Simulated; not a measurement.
# What PBE and PBE0 cost for Ag2F

Ag2F has 3 atoms, and is taken here with a charge of +1 and with spin multiplicity 3, which need not be its ground state. A run at the PBE0-D4/def2-TZVP level (111 basis functions) finished in 5.5 s, on 4 threads of an Arm Neoverse V1.

Neighbour distances: Ag–Ag 2.72 Å, Ag–F 2.22 Å. Single points, run with an electronic-structure code. Settings: def2-TZVP (111 functions); unrestricted; no search from other starts; core potential. Each one ran with 4 threads of an Arm Neoverse V1.
- PBE-D4 (started from an earlier run): 2.0 s; energy −393.44560 hartree
- r²SCAN-D4 (started from an earlier run): 5.5 s; energy −393.56562 hartree
- PBE0-D4: 5.5 s; energy −393.38975 hartree

No ratio to PBE-D4 is drawn for r²SCAN-D4 or PBE0-D4, because of different settings or a start from an earlier run.

The PBE0-D4 run was launched with `dft run in.yaml --threads 4 --pin off --events-out ev --progress --plain --max-ram 3916MiB`.

Each time is the wall time of a single run on a host shared with other jobs, which makes it rough. The times of the program are those of a development build of December 2026. The results hold for the settings shown, and need not be converged.
